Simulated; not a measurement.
# What HF and r²SCAN cost for C5HF3O

C5HF3O (SMILES C#CC(F)(F)C(F)=C=O) has 10 atoms, and is taken here as neutral and with spin multiplicity 1. A run at the r²SCAN-D4/def2-SVP level (131 basis functions) took 1.9 s, on 4 threads of an Arm Neoverse V1. Every run below took under ten seconds.

Neighbour distances: C–F 1.36 to 1.37 Å, C–O 1.15 Å, C–C 1.20 to 1.52 Å, C–H 1.05 Å. Single points, computed with an electronic-structure code. Each one ran with 4 threads of an Arm Neoverse V1.

| Method | Basis | Energy (hartree) | Wall time | Notes |
| --- | --- | --- | --- | --- |
| r²SCAN-D4 | def2-SVP (131 functions) | −565.02800 | 1.9 s | no search from other starts |
| HF | STO-3G (46 functions) | −555.37115 | 0.20 s |  |

No ratio is drawn from the two times, since the runs differ in settings.

The r²SCAN-D4/def2-SVP run was launched with `dft run input.yaml --threads 4 --pin off --max-ram 7830MiB --events-out events.jsonl --progress --plain --runs-dir runs`.

Each time is the wall time of a single run on a host shared with other jobs, which makes it rough. The times of the program are those of a development build of December 2026. Unless noted, its times include a search for a lower state from other starts. The results hold for the settings shown, and need not be converged.
